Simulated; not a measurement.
# How long does CCSD(T) take for Al2P?

Al2P has 3 atoms, and is taken here with a charge of +1 and with spin multiplicity 5, which need not be its ground state. A run at the CCSD(T)/def2-QZVPP level (210 basis functions) finished in 52 s, on 4 threads of an Arm Neoverse N1. Every run below took under five minutes.

Neighbour distances: Al–P 2.26 Å, Al–Al 2.67 Å. Single points, run with an electronic-structure code.

| Method | Basis | Energy (hartree) | Correlation energy (hartree) | Wall time | Hardware | Notes |
| --- | --- | --- | --- | --- | --- | --- |
| PBE | cc-pVDZ (54 functions) | −825.41645 | – | 7.5 s | 1 thread, AMD EPYC | unrestricted |
| r²SCAN | cc-pVDZ (54 functions) | −825.76387 | – | 10 s | 1 thread, AMD EPYC | unrestricted |
| HF | cc-pVDZ (54 functions) | −824.27439 | – | 2.6 s | 1 thread, AMD EPYC | unrestricted |
| B3LYP | cc-pVDZ (54 functions) | −825.89017 | – | 6.0 s | 1 thread, AMD EPYC | unrestricted |
| PBE0 | cc-pVDZ (54 functions) | −825.49095 | – | 6.0 s | 1 thread, AMD EPYC | unrestricted |
| ωB97M-V | cc-pVDZ (54 functions) | −825.78920 | – | 22 s | 1 thread, AMD EPYC | unrestricted |
| B2PLYP | cc-pVDZ (54 functions) | −825.47211 | – | 8.5 s | 1 thread, AMD EPYC | 15 frozen orbitals; unrestricted |
| MP2 | cc-pVDZ (54 functions) | −824.42421 | −0.14982 | 4.9 s | 1 thread, AMD EPYC | 15 frozen orbitals; unrestricted |
| RPA@PBE | cc-pVDZ (54 functions) | −824.56290 | −0.31110 | 13 s | 1 thread, AMD EPYC | 15 frozen orbitals; unrestricted |
| FIC-NEVPT4(SD)(10,7) | 6-31G (39 functions) | −824.26137 | – | 3.5 s | 1 thread, AMD EPYC | frozen core; restricted open-shell; density fitting |
| CCSD(T) | cc-pVDZ (54 functions) | −824.46402 | −0.18963 | 15 s | 1 thread, AMD EPYC | 15 frozen orbitals; unrestricted |
| CCSD(T) | cc-pVTZ (102 functions) | −824.53548 | −0.23270 | 12 s | 1 × NVIDIA H100 + 2 threads, AMD EPYC 7R13 (Zen 3) | 15 frozen orbitals; unrestricted; also forces |
| CCSD(T) | def2-QZVPP (210 functions) | −824.55950 | −0.24694 | 52 s | 4 threads, Arm Neoverse N1 | 15 frozen orbitals; unrestricted |
| CCSDT(Q) | cc-pVDZ (54 functions) | −824.46653 | −0.19213 | 59 s | 1 thread, AMD EPYC | 15 frozen orbitals; unrestricted |

No ratio to PBE/cc-pVDZ is drawn for the higher levels, because of different hardware or settings or searches for a lower state. CCSDT(Q)/cc-pVDZ lies 2.51 millihartree below CCSD(T)/cc-pVDZ.

The CCSD(T)/def2-QZVPP run was launched with `dft run in.yaml --threads 4 --pin off --events-out ev --progress --plain --max-ram 9574MiB`.

Times are wall-clock times, each measured once on a host shared with other jobs, which makes it rough. Other jobs may have used the GPU too. The times of the program are those of a development build of December 2026. Unless noted, its times include a search for a lower state from other starts. The results hold for the settings shown, and need not be converged.
